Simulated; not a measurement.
# Co6 at 2 levels of theory: results, times and hardware

Co6 has 6 atoms, and is taken here with a charge of +1 and with spin multiplicity 10, which need not be its ground state. A run at the PBE0-D4/def2-SVP level (186 basis functions) took 1.9 min, on 4 threads of an Intel Xeon Platinum 8488C (Sapphire Rapids), building on an earlier run. Every run below took under five minutes.

Neighbour distances: Co–Co 2.20 to 2.39 Å. Single points, computed with an electronic-structure code. Settings: def2-SVP (186 functions); unrestricted; no search from other starts; started from an earlier run. Each run used 4 threads of an Intel Xeon Platinum 8488C (Sapphire Rapids).
- PBE-D4: 22 s; energy −8293.99556 hartree
- PBE0-D4: 1.9 min; energy −8293.85710 hartree

No cost ratio is given, because of a start from an earlier run. ⟨S²⟩ of the unrestricted determinant reaches 27.45, against 24.75 for a pure spin state.

The PBE0-D4 run was launched with `dft run in.yaml --threads 4 --pin off --events-out ev --progress --plain --max-ram 4787MiB`.

Each time is the wall time of a single run on a host shared with other jobs, which makes it rough. The program was a development build of December 2026, and later builds may differ in speed. Results belong to these settings; their convergence is not shown here.
